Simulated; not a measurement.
# What r²SCAN and CCSD(T) cost for C3H2F2O3

C3H2F2O3 (SMILES O=C1OCC(F)(F)O1) has 10 atoms, and is taken here as neutral and with spin multiplicity 1. A run at the CCSD(T)/def2-SVP level (122 basis functions) took 74 s, on 2 threads of an AMD EPYC (Zen 3).

Neighbour distances: C–F 1.35 Å, C–O 1.19 to 1.42 Å, C–C 1.54 Å, C–H 1.11 Å. Single points, computed with an electronic-structure code. Each one ran with 2 threads of an AMD EPYC (Zen 3).
- MP2 (def2-TZVPP, 276 functions; 8 frozen orbitals): 22 s; energy −540.13148 hartree, correlation energy −1.64752 hartree
- CCSD(T) (def2-SVP, 122 functions; 8 frozen orbitals): 74 s; energy −539.17517 hartree, correlation energy −1.34892 hartree

No cost ratio is given, since the runs differ in settings.

Another geometry was used too. Neighbour distances: C–F 1.35 Å, C–O 1.17 to 1.41 Å, C–C 1.54 Å, C–H 1.09 Å. Single point, run with an electronic-structure code. Settings: def2-SVP (122 functions); no search from other starts. r²SCAN-D4 took 5.4 s on 2 threads of an AMD EPYC (Zen 3). Result: energy −540.23690 hartree, HOMO–LUMO gap 7.60 eV.

The CCSD(T)/def2-SVP run was launched with `dft run input.yaml --threads 2 --pin off --max-ram 5220MiB --events-out events.jsonl --progress --plain --runs-dir runs`.

Each time is the wall time of a single run on a shared host, where other jobs can slow it. The times of the program are those of a development build of December 2026. Unless noted, its times include a search for a lower state from other starts. Results belong to these settings; their convergence is not shown here.
